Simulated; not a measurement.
# Timings for C2H2OSn: r²SCAN, CCSD(T) and more

C2H2OSn (SMILES O=C=[CH][SnH]) has 6 atoms, and is taken here as neutral and with spin multiplicity 1. A run at the CCSD(T)/def2-TZVP level (155 basis functions) took 36 s, on 2 threads of an Intel Xeon at 2.7 GHz. Every run below took under a minute.

Neighbour distances include: Sn–C 2.17 Å, C–O 1.17 Å, C–C 1.32 Å, Sn–H 1.78 Å. Single points, run with an electronic-structure code. Settings: core potential. Each run used 2 threads of an Intel Xeon at 2.7 GHz.

| Method | Basis | Energy (hartree) | Correlation energy (hartree) | HOMO–LUMO gap (eV) | Dipole (D) | Wall time | Notes |
| --- | --- | --- | --- | --- | --- | --- | --- |
| PBE0 | def2-TZVPD (188 functions) | −366.79391 | – | 4.16 | 1.29 | 5.1 s | also forces |
| CCSD(T) | def2-TZVP (155 functions) | −366.01034 | −0.87452 | – | – | 36 s | 7 frozen orbitals |

No ratio is drawn from the two times, since the runs differ in settings.

Another geometry was used too. Neighbour distances include: Sn–C 2.19 Å, C–O 1.16 Å, C–C 1.29 Å, Sn–H 1.81 Å. Single point, run with an electronic-structure code. Settings: def2-SVP (78 functions); no search from other starts; core potential. r²SCAN-D4 took 1.4 s on 2 threads of an Intel Xeon at 2.7 GHz. Result: energy −366.77842 hartree.

The CCSD(T)/def2-TZVP run was launched with `dft run input.yaml --threads 2 --pin off --max-ram 4350MiB --events-out events.jsonl --progress --plain --runs-dir runs`.

Each time is the wall time of a single run on a shared host, where other jobs can slow it. The program was a development build of December 2026, and later builds may differ in speed. Unless noted, its times include a search for a lower state from other starts. The results hold for the settings shown, and need not be converged.
